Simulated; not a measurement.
# CH6ClF3Si3: results and run times by method

CH6ClF3Si3 (SMILES FC(F)(F)[SiH](Cl)[SiH2][SiH3]) has 14 atoms, and is taken here as neutral and with spin multiplicity 1. A run at the CCSD(T)/def2-SVP level (158 basis functions) needed 3.2 min, on 2 threads of an AMD EPYC (Zen 3).

Neighbour distances include: Si–Cl 2.08 Å, Si–Si 2.35 Å, Si–C 1.95 Å, C–F 1.35 to 1.36 Å. Single points, computed with an electronic-structure code. Each one ran with 2 threads of an AMD EPYC (Zen 3).
- MP2 (def2-TZVPP, 376 functions; 24 frozen orbitals): 61 s; energy −1667.67459 hartree, correlation energy −1.45850 hartree
- CCSD(T) (def2-SVP, 158 functions; 24 frozen orbitals): 3.2 min; energy −1666.54036 hartree, correlation energy −1.21188 hartree

No ratio is drawn from the two times, since the runs differ in settings.

Another geometry was used too. Neighbour distances include: Si–Cl 2.02 Å, Si–Si 2.32 to 2.34 Å, Si–C 1.96 Å, C–F 1.34 to 1.35 Å. Single point, run with an electronic-structure code. Settings: def2-SVP (158 functions); no search from other starts. r²SCAN-D4 took 9.9 s on 2 threads of an AMD EPYC (Zen 3). Result: energy −1669.03463 hartree, HOMO–LUMO gap 5.82 eV.

The CCSD(T)/def2-SVP run was launched with `dft run input.yaml --threads 2 --pin off --max-ram 5220MiB --events-out events.jsonl --progress --plain --runs-dir runs`.

Each time is the wall time of a single run on a shared host, where other jobs can slow it. The times of the program are those of a development build of December 2026. Unless noted, its times include a search for a lower state from other starts. Results belong to these settings; their convergence is not shown here.
